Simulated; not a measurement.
# Timings for Sn2O: PBE and r²SCAN

The system is a crystal of composition Sn2O. A run at the r²SCAN level (6 atoms, 8×8×8 k mesh) needed 29 s, on 1 thread of an Intel Xeon 6975P-C (Granite Rapids). Every run below took under five minutes.

Starting cell: 6 atoms, space group Ibam, edges of 5.649 Å, angles of 104.8°, 104.3° and 119.8°, 22.56 Å³ per atom. Relaxation of cell and atoms, run with an electronic-structure code. Settings: plane waves to 420 eV with PAW; an 8×8×8 k mesh; no spin polarisation. PBE took 2.0 min on 1 thread of an Intel Xeon 6975P-C (Granite Rapids). Result: relaxed volume 22.29 Å³/atom, no gap.

Another cell: 6 atoms, space group Ibam, edges of 5.616 Å, angles of 105.6°, 104.7° and 118.6°, 22.29 Å³ per atom. Single point with forces and stress, computed with an electronic-structure code. Settings: plane waves to 500 eV with PAW; an 8×8×8 k mesh; no spin polarisation. r²SCAN took 29 s on 1 thread of an Intel Xeon 6975P-C (Granite Rapids). Result: no gap, pressure −2.6 GPa, largest force 0.395 eV/Å.

The r²SCAN run was launched with `dft run input.yaml --threads 1 --pin off --max-ram 2560MiB --backend cpu --events-out ev --progress --plain --runs-dir out`.

Times are wall-clock times, each measured once on a host shared with other jobs, which makes it rough. The program was a development build of December 2026, and later builds may differ in speed. The results hold for the settings shown, and need not be converged.
